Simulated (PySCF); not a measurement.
# What BP86 and TPSSh cost for LaP2H6

LaP2H6 has 9 atoms, and is taken here with a charge of +3 and with spin multiplicity 1. A run at the TPSSh level (99 basis functions) finished in 12 s in PySCF, on 2 threads of an AMD EPYC 7R43 (Zen 3), building on an earlier run. Every run below took under a minute.

Neighbour distances: La–P 3.11 Å, P–H 1.42 Å. Single points with forces, run with PySCF 2.14.0. Settings: La lcecp-1-SVP with ECP46, P def2-SVP, H def2-SVP (99 functions); density fitting; started from an earlier run. Hardware for each run: 2 threads of an AMD EPYC 7R43 (Zen 3).
- BP86: 9.4 s; energy −716.63255 hartree, HOMO–LUMO gap 2.97 eV
- revPBE: 8.6 s; energy −716.41884 hartree, HOMO–LUMO gap 2.92 eV
- TPSS: 13 s; energy −716.57970 hartree, HOMO–LUMO gap 3.16 eV
- TPSSh: 12 s; energy −716.56148 hartree, HOMO–LUMO gap 3.90 eV

No ratio to BP86 is drawn for TPSS or TPSSh, because of a start from an earlier run.

The TPSSh run was launched with `OMP_NUM_THREADS=2 python run.py`.

Times are wall-clock times, each measured once on a host shared with other jobs, which makes it rough. Results belong to these settings; their convergence is not shown here.
